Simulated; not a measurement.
Timings for NaGeH4: PBE, CCSD(T) and more

NaGeH4 has 6 atoms, and is taken here with a charge of +1 and with spin multiplicity 1. A run at the CCSD(T)/def2-TZVPPD level (157 basis functions) needed 30 s, on 2 threads of an Arm Neoverse V1.

Neighbour distances: Ge–H 1.53 to 1.58 Å, Na–H 2.33 Å. Single points, computed with an electronic-structure code. Hardware for each run: 2 threads of an Arm Neoverse V1.

Method     Basis                        Energy (hartree)  Correlation energy (hartree)  HOMO–LUMO gap (eV)  Wall time  Notes
BLYP-D4    def2-TZVPPD (157 functions)  −2241.53584       –                             –                   2.2 s
PBE-D4     def2-TZVPPD (157 functions)  −2241.04051       –                             –                   1.7 s
B97M-V     def2-TZVPPD (157 functions)  −2241.06347       –                             –                   8.0 s
r²SCAN-D4  def2-TZVPPD (157 functions)  −2241.44424       –                             –                   3.3 s
HF         STO-3G (31 functions)        −2213.86818       –                             –                   0.10 s
HSE06-D4   def2-TZVPPD (157 functions)  −2241.11187       –                             –                   2.5 s
PBE0-D4    def2-TZVPPD (157 functions)  −2241.11728       –                             7.44                2.1 s
ωB97M-V    def2-TZVPPD (157 functions)  −2241.33434       –                             –                   9.5 s
B2PLYP     def2-TZVPPD (157 functions)  −2241.04178       –                             –                   3.8 s      10 frozen orbitals
MP2        def2-QZVPPD (285 functions)  −2240.13884       −0.72781                      –                   8.5 s      10 frozen orbitals
CCSD(T)    def2-TZVPPD (157 functions)  −2239.83867       −0.47647                      –                   30 s       10 frozen orbitals

With matching settings and hardware, ωB97M-V/def2-TZVPPD took about 5.6 times as long as PBE-D4/def2-TZVPPD, B2PLYP/def2-TZVPPD about 2.2 times and CCSD(T)/def2-TZVPPD about 17 times. No ratio to PBE-D4/def2-TZVPPD is drawn for MP2/def2-QZVPPD, since the runs differ in settings.

The CCSD(T)/def2-TZVPPD run was launched with:
    dft run in.yaml --threads 2 --pin off --events-out ev --progress --plain --max-ram 5222MiB

Each time is the wall time of a single run on a shared host, where other jobs can slow it. The times of the program are those of a development build of December 2026. Unless noted, its times include a search for a lower state from other starts. Results belong to these settings; their convergence is not shown here.
